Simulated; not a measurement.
# CH26Sn15 at 7 levels of theory: results, times and hardware

CH26Sn15 has 42 atoms, and is taken here as neutral and with spin multiplicity 1. A run at the RPA@PBE/def2-SVP level (534 basis functions) took 16 s, on one NVIDIA H100 GPU and 2 threads of an AMD EPYC 7R13 (Zen 3), building on an earlier run.

Neighbour distances: Sn–Sn 2.81 to 2.83 Å, Sn–C 2.19 Å, Sn–H 1.73 to 1.74 Å, C–H 1.11 Å. Single points, run with an electronic-structure code. Settings: def2-SVP (534 functions); no search from other starts; core potential; started from an earlier run. Each run used one NVIDIA H100 GPU and 2 threads of an AMD EPYC 7R13 (Zen 3).

| Method | Energy (hartree) | Correlation energy (hartree) | HOMO–LUMO gap (eV) | Dipole (D) | Wall time | Notes |
| --- | --- | --- | --- | --- | --- | --- |
| PBE-D4 | −3268.30881 | – | 3.00 | 1.37 | 7.5 s | density fitting; also forces |
| r²SCAN-D4 | −3269.58805 | – | 3.36 | – | 6.5 s | density fitting |
| PBE0-D4 | −3268.50620 | – | 4.51 | – | 5.5 s | density fitting |
| r²SCAN0-D4 | −3269.19576 | – | 4.69 | – | 6.5 s | density fitting |
| B2PLYP | −3264.12674 | – | – | – | 9.0 s | 61 frozen orbitals; density fitting |
| MP2 | −3255.19889 | −1.84001 | – | – | 12 s | 61 frozen orbitals |
| RPA@PBE | −3256.40553 | −3.32330 | – | – | 16 s | 61 frozen orbitals |

No ratio to PBE-D4 is drawn for the higher levels, since the runs differ in settings.

The RPA@PBE run was launched with `dft run in.yaml --threads 2 --pin off --events-out ev --progress --plain --max-ram 20480MiB --backend cuda --devices 0, --max-vram 18GiB`.

Each time is the wall time of a single run on a host shared with other jobs, which makes it rough. Other jobs may have used the GPU too. The times of the program are those of a development build of December 2026. Results belong to these settings; their convergence is not shown here.
